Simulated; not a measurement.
Zn2Se3 at 3 levels of theory: results, times and hardware

Zn2Se3 has 5 atoms, and is taken here as neutral and with spin multiplicity 1. A run at the PBE0-D4/def2-TZVPD level (273 basis functions) took 70 s, on 4 threads of an Arm Neoverse V2. Every run below took under five minutes.

Neighbour distances: Zn–Se 2.30 to 2.53 Å, Zn–Zn 2.59 Å. Single points, computed with an electronic-structure code. Settings: def2-TZVPD (273 functions); no search from other starts. Each run used 4 threads of an Arm Neoverse V2.

Method     Energy (hartree)  HOMO–LUMO gap (eV)  Wall time  Notes
PBE-D4     −10761.93870      –                   7.5 s      started from an earlier run
r²SCAN-D4  −10763.47563      –                   13 s       started from an earlier run
PBE0-D4    −10762.17982      0.89                70 s

No ratio to PBE-D4 is drawn for r²SCAN-D4 or PBE0-D4, because of different settings or a start from an earlier run.

The PBE0-D4 run was launched with:
    dft run in.yaml --threads 4 --pin off --events-out ev --progress --plain --max-ram 4787MiB

Each time is the wall time of a single run on a host shared with other jobs, which makes it rough. The program was a development build of December 2026, and later builds may differ in speed. The results hold for the settings shown, and need not be converged.
